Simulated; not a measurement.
GaAlSnH3 at 2 levels of theory: results, times and hardware

GaAlSnH3 has 6 atoms, and is taken here as neutral and with spin multiplicity 2. A run at the r²SCAN-D4/def2-SVP level (91 basis functions) took 2.5 s, on 2 threads of an Intel Xeon 6975P-C (Granite Rapids).

Neighbour distances include: Ga–Sn 2.96 Å, Al–Sn 2.61 Å, Ga–Al 2.98 Å, Sn–H 1.90 Å. Single points, computed with an electronic-structure code. Settings: unrestricted. Hardware for each run: 2 threads of an Intel Xeon 6975P-C (Granite Rapids).

Method     Basis                    Energy (hartree)  Wall time  Notes
r²SCAN-D4  def2-SVP (91 functions)  −2383.06948       2.5 s      no search from other starts; core potential
HF         STO-3G (57 functions)    −8104.92091       23 s

No ratio is drawn from the two times, since the runs differ in settings. ⟨S²⟩ of the unrestricted determinant reaches 1.78, against 0.75 for a pure spin state.

The r²SCAN-D4/def2-SVP run was launched with:
    dft run input.yaml --threads 2 --pin off --max-ram 4350MiB --events-out events.jsonl --progress --plain --runs-dir runs

Each time is the wall time of a single run on a shared host, where other jobs can slow it. The program was a development build of December 2026, and later builds may differ in speed. Unless noted, its times include a search for a lower state from other starts. The results hold for the settings shown, and need not be converged.
